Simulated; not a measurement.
# C2H3Ca: results and run times by method

C2H3Ca has 6 atoms, and is taken here with a charge of +1 and with spin multiplicity 3, which need not be its ground state. A run at the PBE0/def2-TZVPD level (137 basis functions) took 19 s, on 1 thread of an Arm Neoverse V2. Every run below took under a minute.

Neighbour distances: Ca–C 2.19 to 2.57 Å, C–C 1.34 Å, Ca–H 2.33 Å, C–H 1.09 to 1.12 Å. Single point, computed with an electronic-structure code. Settings: def2-TZVPD (137 functions); unrestricted. PBE0 took 19 s on 1 thread of an Arm Neoverse V2. Result: energy −754.97422 hartree.

Another geometry was used too. Neighbour distances: Ca–C 2.19 to 2.53 Å, C–C 1.35 Å, Ca–H 2.25 Å, C–H 1.10 to 1.13 Å. Single point, computed with an electronic-structure code. Settings: def2-SVP (67 functions); unrestricted; no search from other starts. r²SCAN-D4 took 5.1 s on 1 thread of an Arm Neoverse V2. Result: energy −754.99324 hartree.

The PBE0/def2-TZVPD run was launched with `dft run input.yaml --threads 1 --pin off --max-ram 2610MiB --events-out events.jsonl --progress --plain --runs-dir runs`.

Each time is the wall time of a single run on a shared host, where other jobs can slow it. The program was a development build of December 2026, and later builds may differ in speed. Unless noted, its times include a search for a lower state from other starts. The results hold for the settings shown, and need not be converged.
